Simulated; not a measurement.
# How long does CCSD(T) take for CH5BN?

CH5BN (SMILES CB[NH]) has 8 atoms, and is taken here as neutral and with spin multiplicity 2. A run at the CCSD(T)/def2-TZVPP level (163 basis functions) took 76 s, on 2 threads of an Arm Neoverse V2. Every run below took under five minutes.

Neighbour distances include: B–N 1.34 Å, B–C 1.58 Å, N–H 1.00 Å, C–H 1.09 Å. Single points, run with an electronic-structure code. Settings: def2-TZVPP (163 functions); unrestricted. Hardware for each run: 2 threads of an Arm Neoverse V2.

| Method | Energy (hartree) | Correlation energy (hartree) | Wall time | Notes |
| --- | --- | --- | --- | --- |
| PBE-D4 | −120.55985 | – | 2.1 s |  |
| r²SCAN-D4 | −120.65421 | – | 4.6 s |  |
| B3LYP-D4 | −120.74480 | – | 2.8 s |  |
| PBE0-D4 | −120.57535 | – | 2.6 s |  |
| ωB97M-V | −120.65857 | – | 9.0 s |  |
| CCSD(T) | −120.45369 | −0.51348 | 76 s | 3 frozen orbitals |

No ratio to PBE-D4 is drawn for the higher levels, because of different settings or searches for a lower state.

Another geometry was used too. Neighbour distances include: B–N 1.34 Å, B–C 1.59 Å, N–H 1.01 Å, C–H 1.10 Å. Single points, run with an electronic-structure code. Settings: def2-TZVP (123 functions); unrestricted. Each one ran with 1 thread of an Arm Neoverse V1.

| Method | Energy (hartree) | Correlation energy (hartree) | Wall time | Notes |
| --- | --- | --- | --- | --- |
| PBE | −120.55444 | – | 3.3 s |  |
| HF | −119.93731 | – | 2.8 s |  |
| MP2 | −120.37908 | −0.44177 | 2.8 s | 3 frozen orbitals |

No ratio to PBE is drawn for MP2, because of searches for a lower state.

The CCSD(T)/def2-TZVPP run was launched with `dft run in.yaml --threads 2 --pin off --events-out ev --progress --plain --max-ram 4352MiB`.

Each time is the wall time of a single run on a shared host, where other jobs can slow it. The times of the program are those of a development build of December 2026. Unless noted, its times include a search for a lower state from other starts. Results belong to these settings; their convergence is not shown here.
